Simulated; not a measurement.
# WCl3F2 at 2 levels of theory: results, times and hardware

The system is a periodic cell of composition WCl3F2. A run at the r²SCAN level (12 atoms, 6×4×4 k mesh) finished in 1.7 min, on 1 thread of an Intel Xeon Platinum 8488C (Sapphire Rapids). Every run below took under five minutes.

Cell: 12 atoms, space group P-1, edges of 6.150, 7.518 and 8.498 Å, angles of 103.6°, 98.8° and 104.4°, 30.03 Å³ per atom. Single points with forces and stress, computed with an electronic-structure code. Settings: no spin polarisation. Each run used 1 thread of an Intel Xeon Platinum 8488C (Sapphire Rapids).

| Method | Basis | k mesh | Gap (eV) | Pressure (GPa) | Largest force (eV/Å) | Wall time |
| --- | --- | --- | --- | --- | --- | --- |
| PBE | PAW, 420 eV | 2×2×2 | 1.35 | 0.0 | 0.002 | 6.5 s |
| r²SCAN | PAW, 500 eV | 6×4×4 | 1.60 | −1.4 | 0.549 | 1.7 min |

No cost ratio is given, since the runs differ in settings.

The r²SCAN run was launched with `dft run input.yaml --threads 1 --pin off --max-ram 2560MiB --backend cpu --events-out ev --progress --plain --runs-dir out`.

Times are wall-clock times, each measured once on a shared host, where other jobs can slow it. The program was a development build of December 2026, and later builds may differ in speed. Gaps are read on the k mesh, which can miss the band edges. Results belong to these settings; their convergence is not shown here.
